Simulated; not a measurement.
# C8H20BNO: results and run times by method

C8H20BNO has 31 atoms, and is taken here as neutral and with spin multiplicity 3, which need not be its ground state. A run at the PBE0-D4/def2-TZVP level (461 basis functions) took 69 s, on 4 threads of an Arm Neoverse V2. Every run below took under five minutes.

Neighbour distances include: C–O 1.41 Å, B–O 1.47 Å, C–N 1.48 to 1.49 Å, B–N 1.76 Å. Single points, run with an electronic-structure code. Settings: def2-TZVP (461 functions); unrestricted; no search from other starts. Each run used 4 threads of an Arm Neoverse V2.

| Method | Energy (hartree) | Wall time | Notes |
| --- | --- | --- | --- |
| PBE-D4 | −471.12723 | 26 s | started from an earlier run |
| r²SCAN-D4 | −471.45186 | 55 s | started from an earlier run |
| PBE0-D4 | −471.17056 | 69 s |  |

No ratio to PBE-D4 is drawn for r²SCAN-D4 or PBE0-D4, because of different settings or a start from an earlier run.

The PBE0-D4 run was launched with `dft run in.yaml --threads 4 --pin off --events-out ev --progress --plain --max-ram 6963MiB`.

Each time is the wall time of a single run on a shared host, where other jobs can slow it. The times of the program are those of a development build of December 2026. The results hold for the settings shown, and need not be converged.
